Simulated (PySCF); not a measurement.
Timings for C4H12Si3: ωB97X-D and PBE0

C4H12Si3 (SMILES C[SiH2]C#C[SiH2]C[SiH3]) has 19 atoms, and is taken here as neutral and with spin multiplicity 1. An NMR calculation at the PBE0/pcSseg-1 level (200 basis functions) needed 53 s in PySCF, on 1 thread of an Arm Neoverse N1. Every run below took under five minutes.

Neighbour distances: Si–C 1.85 to 1.90 Å, C–C 1.21 Å, Si–H 1.47 Å, C–H 1.09 Å. NMR calculations with field gradients, computed with PySCF 2.14.0 (with in-house routines). Settings: pcSseg-1 (200 functions); density fitting. Each one ran with 1 thread of an Arm Neoverse N1.

Method   Mean C shielding (ppm)  Mean H shielding (ppm)  HOMO–LUMO gap (eV)  Wall time  Notes
PBE0     131.6                   29.15                   7.41                53 s
ωB97X-D  132.0                   29.31                   10.98               81 s       also fields on a grid

No cost ratio is given, since the runs differ in settings.

Times are wall-clock times, each measured once on a host shared with other jobs, which makes it rough. Results belong to these settings; their convergence is not shown here.
